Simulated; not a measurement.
# How long does r²SCAN take for MgSnF4?

The system is a crystal of composition MgSnF4. A relaxation of cell and atoms at the r²SCAN+rVV10 level (6 atoms, 6×6×4 k mesh) took 19 s, on 2 threads of an Intel Xeon 6975P-C (Granite Rapids). Every run below took under five minutes.

Starting cell: 6 atoms, space group P4/mmm, edges of 3.716, 3.716 and 5.639 Å, angles of 90°, 12.98 Å³ per atom. Relaxation of cell and atoms, computed with an electronic-structure code. Settings: plane waves to 500 eV with PAW; a 6×6×4 k mesh; no spin polarisation. r²SCAN+rVV10 took 19 s on 2 threads of an Intel Xeon 6975P-C (Granite Rapids). Result: relaxed volume 12.80 Å³/atom, gap 2.98 eV.

Starting cell: 6 atoms, space group P4/mmm, edges of 3.706, 3.706 and 6.376 Å, angles of 90°, 14.60 Å³ per atom. Relaxation of cell and atoms, computed with an electronic-structure code. Further output: fields on a grid. Settings: plane waves to 420 eV with PAW; a 6×6×4 k mesh; no spin polarisation. PBEsol took 2.4 min on 2 threads of an Intel Xeon at 2.5 GHz (Skylake/Cascade Lake). Result: relaxed volume 19.83 Å³/atom, no gap.

The r²SCAN+rVV10 run was launched with `dft run input.yaml --threads 2 --pin off --max-ram 2211MiB --backend cpu --events-out ev --progress --plain --runs-dir out`.

Each time is the wall time of a single run on a shared host, where other jobs can slow it. The program was a development build of December 2026, and later builds may differ in speed. Gaps are read on the k mesh, which can miss the band edges. Results belong to these settings; their convergence is not shown here.
